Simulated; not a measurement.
# How long does r²SCAN take for GaSi3HF?

GaSi3HF has 6 atoms, and is taken here as neutral and with spin multiplicity 2. A run at the r²SCAN-D4/def2-SVP level (105 basis functions) took 8.4 s, on 2 threads of an Arm Neoverse V2.

Neighbour distances: Ga–Si 2.86 Å, Ga–F 1.90 Å, Si–Si 2.29 to 2.55 Å, Si–H 1.49 Å. Single points, computed with an electronic-structure code. Settings: unrestricted. Each one ran with 2 threads of an Arm Neoverse V2.

| Method | Basis | Energy (hartree) | Wall time | Notes |
| --- | --- | --- | --- | --- |
| r²SCAN-D4 | def2-SVP (105 functions) | −2892.98400 | 8.4 s | no search from other starts |
| HF | STO-3G (51 functions) | −2856.21245 | 24 s |  |

No ratio is drawn from the two times, since the runs differ in settings. ⟨S²⟩ of the unrestricted determinant reaches 2.33, against 0.75 for a pure spin state.

The r²SCAN-D4/def2-SVP run was launched with `dft run input.yaml --threads 2 --pin off --max-ram 4350MiB --events-out events.jsonl --progress --plain --runs-dir runs`.

Each time is the wall time of a single run on a host shared with other jobs, which makes it rough. The times of the program are those of a development build of December 2026. Unless noted, its times include a search for a lower state from other starts. The results hold for the settings shown, and need not be converged.
